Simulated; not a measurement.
# What PBE and CCSD(T) cost for Na2O

Na2O has 3 atoms, and is taken here as neutral and with spin multiplicity 5, which need not be its ground state. A run at the CCSD(T)/def2-TZVPP level (95 basis functions) finished in 4.6 s, on 4 threads of an Arm Neoverse V2, building on an earlier run. Every run below took under ten seconds.

No bond of normal length joins Na, Na and O, which come within 3.16 Å. Single points, computed with an electronic-structure code. Settings: unrestricted; no search from other starts. Each run used 4 threads of an Arm Neoverse V2.

| Method | Basis | Energy (hartree) | Correlation energy (hartree) | Wall time | Notes |
| --- | --- | --- | --- | --- | --- |
| PBE-D4 | def2-TZVP (95 functions) | −399.33626 | – | 1.8 s | started from an earlier run |
| revPBE-D4 | def2-TZVP (95 functions) | −399.55231 | – | 1.9 s | started from an earlier run |
| r²SCAN-D4 | def2-TZVP (95 functions) | −399.54943 | – | 3.9 s | started from an earlier run |
| HF | STO-3G (23 functions) | −393.14204 | – | 0.05 s |  |
| HSE06-D4 | def2-TZVP (95 functions) | −399.35965 | – | 1.9 s | started from an earlier run |
| ωB97M-V | def2-TZVP (95 functions) | −399.59044 | – | 9.5 s | started from an earlier run |
| ωB97X-V | def2-TZVP (95 functions) | −399.54327 | – | 8.5 s | started from an earlier run |
| MP2 | def2-TZVP (95 functions) | −398.98682 | −0.47169 | 0.45 s | 3 frozen orbitals; started from an earlier run |
| RPA@PBE | def2-TZVP (95 functions) | −399.28186 | −0.78228 | 1.4 s | 3 frozen orbitals; started from an earlier run |
| CCSD(T) | def2-TZVPP (95 functions) | −399.02184 | −0.50672 | 4.6 s | 3 frozen orbitals; started from an earlier run |

No ratio to PBE-D4/def2-TZVP is drawn for the higher levels, because of different settings or a start from an earlier run.

The CCSD(T)/def2-TZVPP run was launched with `dft run in.yaml --threads 4 --pin off --events-out ev --progress --plain --max-ram 3916MiB`.

Times are wall-clock times, each measured once on a host shared with other jobs, which makes it rough. The times of the program are those of a development build of December 2026. Results belong to these settings; their convergence is not shown here.
